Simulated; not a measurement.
# How long does r²SCAN take for CH2F2GeSi?

CH2F2GeSi (SMILES F[Si](F)=[CH][GeH]) has 7 atoms, and is taken here as neutral and with spin multiplicity 1. A run at the r²SCAN-D4/def2-SVP level (102 basis functions) needed 6.0 s, on 2 threads of an AMD EPYC (Zen 3). Every run below took under ten seconds.

Neighbour distances include: Ge–C 1.98 Å, Si–F 1.59 to 1.60 Å, Si–C 1.76 Å, Ge–H 1.63 Å. Single points, computed with an electronic-structure code. Each one ran with 2 threads of an AMD EPYC (Zen 3).
- r²SCAN-D4 (def2-SVP, 102 functions; no search from other starts): 6.0 s; energy −2604.84047 hartree
- HF (STO-3G, 44 functions): 1.5 s; energy −2571.88411 hartree

No cost ratio is given, since the runs differ in settings.

The r²SCAN-D4/def2-SVP run was launched with `dft run input.yaml --threads 2 --pin off --max-ram 4350MiB --events-out events.jsonl --progress --plain --runs-dir runs`.

Times are wall-clock times, each measured once on a host shared with other jobs, which makes it rough. The times of the program are those of a development build of December 2026. Unless noted, its times include a search for a lower state from other starts. Results belong to these settings; their convergence is not shown here.
